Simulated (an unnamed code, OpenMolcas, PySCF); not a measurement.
The cost of calculations on C5H8

C5H8 (SMILES C=CC=CC) has 13 atoms, and is taken here as neutral and with spin multiplicity 1. A run at the CCSD(T)/def2-TZVPP level (267 basis functions) needed 2.5 min in the unnamed code, on 4 threads of an Arm Neoverse V2.

Neighbour distances: C–C 1.33 to 1.49 Å, C–H 1.08 to 1.09 Å. Single points, computed with the unnamed code. Each run used 4 threads of an Arm Neoverse V2.

Method        Basis                       Energy (hartree)  Correlation energy (hartree)  HOMO–LUMO gap (eV)  Dipole (D)  Wall time  Notes
LDA           def2-TZVPP (267 functions)  −193.52667        –                             3.87                –           1.1 s
BLYP-D4       def2-TZVPP (267 functions)  −195.29986        –                             3.89                –           1.8 s
B97M-V        def2-TZVPP (267 functions)  −195.38803        –                             4.30                –           7.0 s
r²SCAN-D4     def2-TZVPP (267 functions)  −195.25671        –                             4.22                0.65        3.9 s      also forces
CAM-B3LYP-D4  def2-TZVPP (267 functions)  −195.26973        –                             8.14                –           2.6 s
HSE06-D4      def2-TZVPP (267 functions)  −195.12777        –                             5.05                –           2.5 s
PBE0-D4       def2-TZVPP (267 functions)  −195.14028        –                             5.81                –           2.1 s
B2PLYP        def2-TZVPP (267 functions)  −195.19423        –                             –                   –           4.8 s      5 frozen orbitals
MP2           def2-QZVPP (525 functions)  −194.91660        −0.87523                      –                   –           24 s       5 frozen orbitals
RPA@PBE       def2-TZVPP (267 functions)  −195.35966        −1.37430                      –                   –           4.4 s      5 frozen orbitals
CCSD(T)       def2-TZVPP (267 functions)  −194.94072        −0.90820                      –                   –           2.5 min    5 frozen orbitals

With matching settings and hardware, B2PLYP/def2-TZVPP took about 4.4 times as long as LDA/def2-TZVPP, RPA@PBE/def2-TZVPP about 4.0 times and CCSD(T)/def2-TZVPP about 140 times. No ratio to LDA/def2-TZVPP is drawn for r²SCAN-D4/def2-TZVPP or MP2/def2-QZVPP, since the runs differ in settings.

Another geometry was used too. Neighbour distances: C–C 1.33 to 1.50 Å, C–H 1.08 to 1.09 Å. Single points, run with PySCF 2.14.0. Settings: def2-SVP (110 functions).

Method   Energy (hartree)  Correlation energy (hartree)  HOMO–LUMO gap (eV)  Dipole (D)  Notes
PBE      −194.88658        –                             3.91                0.67
r²SCAN   −195.03224        –                             4.23                0.68
HF       −193.81784        –                             11.77               0.59        also forces
PBE0     −194.91947        –                             5.85                0.63
B2PLYP   −194.92871        –                             –                   –           5 frozen orbitals
CCSD(T)  −194.57814        −0.76030                      –                   –           5 frozen orbitals

Another geometry was used too. Neighbour distances: C–C 1.33 to 1.71 Å, C–H 1.08 to 1.09 Å. The geometry need not be a minimum. Single points, run with OpenMolcas 26.06. Settings: 6-31G* (86 functions). Hardware for each run: 1 thread of an Arm Neoverse V2.

Method   Energy (hartree)  Correlation energy (hartree)  HOMO–LUMO gap (eV)  Dipole (D)  Notes
PBE      −195.00590        –                             4.07                0.42
r²SCAN   −195.15011        –                             4.38                0.42
HF       −193.93533        –                             12.10               0.38
B3LYP    −195.28855        –                             5.63                0.40
B2PLYP   −195.03462        –                             –                   –           5 frozen orbitals
MP2      −194.56522        −0.62989                      –                   –           5 frozen orbitals
CCSD(T)  −194.64666        −0.71133                      –                   –           5 frozen orbitals

MP2 gives 89 % of the correlation energy of CCSD(T).

The CCSD(T)/def2-TZVPP run was launched with:
    dft run in.yaml --threads 4 --pin off --events-out ev --progress --plain --max-ram 10444MiB

Times are wall-clock times, each measured once on a shared host, where other jobs can slow it. The times of the unnamed code are those of a development build of December 2026. Unless noted, its times include a search for a lower state from other starts. Results belong to these settings; their convergence is not shown here.
